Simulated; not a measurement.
The cost of calculations on C2H8B2O

C2H8B2O (SMILES BOBCC) has 13 atoms, and is taken here as neutral and with spin multiplicity 1. A run at the CCSD(T)/def2-SVP level (110 basis functions) needed 15 s, on 2 threads of an Intel Xeon at 2.5 GHz (Skylake/Cascade Lake). Every run below took under a minute.

Neighbour distances include: B–O 1.34 to 1.35 Å, C–C 1.54 Å, B–C 1.57 Å, C–H 1.10 Å. Single points, run with an electronic-structure code. Hardware for each run: 2 threads of an Intel Xeon at 2.5 GHz (Skylake/Cascade Lake).

Method   Basis                       Energy (hartree)  Correlation energy (hartree)  Wall time  Notes
MP2      def2-TZVPP (267 functions)  −205.57052        −0.78578                      13 s       5 frozen orbitals
CCSD(T)  def2-SVP (110 functions)    −205.27008        −0.71498                      15 s       5 frozen orbitals

No cost ratio is given, since the runs differ in settings.

Another geometry was used too. Neighbour distances include: B–O 1.30 Å, C–C 1.53 Å, B–C 1.60 Å, C–H 1.09 Å. Single point, run with an electronic-structure code. Settings: def2-SVP (110 functions); no search from other starts. r²SCAN-D4 took 3.3 s on 2 threads of an Intel Xeon at 2.5 GHz (Skylake/Cascade Lake). Result: energy −205.73184 hartree.

The CCSD(T)/def2-SVP run was launched with:
    dft run input.yaml --threads 2 --pin off --max-ram 4350MiB --events-out events.jsonl --progress --plain --runs-dir runs

Each time is the wall time of a single run on a shared host, where other jobs can slow it. The times of the program are those of a development build of December 2026. Unless noted, its times include a search for a lower state from other starts. The results hold for the settings shown, and need not be converged.
